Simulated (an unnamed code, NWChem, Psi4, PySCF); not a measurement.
# Timings for C3H6: PBE, CCSD(T) and more

C3H6 has 9 atoms, and is taken here with a charge of +1 and with spin multiplicity 2. A run at the CCSD(T)/cc-pVDZ level (72 basis functions) needed 26 s in the unnamed code, on 1 thread of an Arm Neoverse V2.

Neighbour distances: C–C 1.33 to 1.49 Å, C–H 1.08 to 1.09 Å. Single points, run with the unnamed code. Settings: cc-pVDZ (72 functions); unrestricted. Each run used 1 thread of an Arm Neoverse V2.

| Method | Energy (hartree) | Correlation energy (hartree) | Wall time | Notes |
| --- | --- | --- | --- | --- |
| PBE | −117.37806 | – | 6.0 s |  |
| SVWN5 | −116.40295 | – | 3.3 s |  |
| r²SCAN | −117.47589 | – | 11 s |  |
| HF | −116.77476 | – | 1.6 s |  |
| B3LYP | −117.55467 | – | 6.9 s |  |
| HSE06 | −117.39577 | – | 7.8 s |  |
| PBE0 | −117.40309 | – | 7.2 s |  |
| B2PLYP | −117.40717 | – | 8.1 s | 3 frozen orbitals |
| MP2 | −117.13753 | −0.36277 | 1.7 s | 3 frozen orbitals |
| RPA@PBE | −117.40112 | −0.65720 | 9.9 s | 3 frozen orbitals |
| CCSD(T) | −117.19664 | −0.42188 | 26 s | 3 frozen orbitals |

No ratio to PBE is drawn for the higher levels, because of different settings or searches for a lower state. MP2 gives 86 % of the correlation energy of CCSD(T).

The geometry is the same as above. Single points, run with Psi4 1.11. Settings: cc-pVDZ (72 functions); unrestricted.

| Method | Energy (hartree) | Correlation energy (hartree) | Hardware | Notes |
| --- | --- | --- | --- | --- |
| SVWN5 | −116.40295 | – | 1 thread, Intel Xeon Platinum 8488C (Sapphire Rapids) |  |
| r²SCAN | −117.47590 | – | 1 thread, AMD EPYC 7R43 (Zen 3) | also forces |
| HF | −116.77476 | – | 1 thread, Intel Xeon 6975P-C (Granite Rapids) |  |
| HSE06 | −117.41307 | – | 1 thread, Intel Xeon Platinum 8375C (Ice Lake) | also forces |
| DSD-PBEP86 | −117.27448 | – | 1 thread, Intel Xeon Platinum 8259CL (Cascade Lake) | 3 frozen orbitals; density fitting for correlation |
| MP2 | −117.13753 | −0.36277 | 1 thread, Intel Xeon 6975P-C (Granite Rapids) | 3 frozen orbitals |
| MP3 | −117.17886 | −0.40410 | 1 thread, Intel Xeon Platinum 8259CL (Cascade Lake) | 3 frozen orbitals |
| CCSD(T) | −117.19664 | −0.42188 | 1 thread, Intel Xeon Platinum 8488C (Sapphire Rapids) | 3 frozen orbitals |

MP2 gives 86 % of the correlation energy of CCSD(T).

The geometry is the same as above. Single points, computed with PySCF 2.14.0. Settings: cc-pVDZ (72 functions); unrestricted.

| Method | Energy (hartree) | Correlation energy (hartree) | Hardware | Notes |
| --- | --- | --- | --- | --- |
| PBE | −117.37806 | – | 1 thread, Intel Xeon Platinum 8175M (Skylake) |  |
| r²SCAN | −117.47589 | – | 1 thread, Intel Xeon Platinum 8175M (Skylake) |  |
| PBE0 | −117.40309 | – | 1 thread, Intel Xeon Platinum 8175M (Skylake) |  |
| B2PLYP | −117.40717 | – | 1 thread, Arm Neoverse V1 | 3 frozen orbitals |
| CCSD(T) | −117.19664 | −0.42188 | 1 thread, Intel Xeon Platinum 8175M (Skylake) | 3 frozen orbitals |

The geometry is the same as above. Single points, computed with NWChem 7.3.0. Settings: cc-pVDZ (72 functions); unrestricted.

| Method | Energy (hartree) | Correlation energy (hartree) | Hardware | Notes |
| --- | --- | --- | --- | --- |
| PBE | −117.37806 | – | 1 thread, Intel Xeon Platinum 8375C (Ice Lake) |  |
| r²SCAN | −117.47589 | – | 1 thread, Intel Xeon Platinum 8375C (Ice Lake) |  |
| HF | −116.77476 | – | 1 thread, AMD EPYC 9R45 (Zen 5) |  |
| B3LYP | −117.55467 | – | 1 thread, AMD EPYC 9R45 (Zen 5) |  |
| MP2 | −117.13753 | −0.36277 | 1 thread, AMD EPYC 9R45 (Zen 5) | 3 frozen orbitals |
| CCSD | −117.18554 | −0.41078 | 1 thread, AMD EPYC 9R45 (Zen 5) | 3 frozen orbitals |

MP2 gives 88 % of the correlation energy of CCSD.

The CCSD(T) (unnamed code) run was launched with `dft run run.yaml --threads 1 --pin off --max-ram 3480MiB --events-out events.jsonl --progress --plain --runs-dir runs`.

Times are wall-clock times, each measured once on a shared host, where other jobs can slow it. The times of the unnamed code are those of a development build of December 2026. Unless noted, its times include a search for a lower state from other starts. Results belong to these settings; their convergence is not shown here.
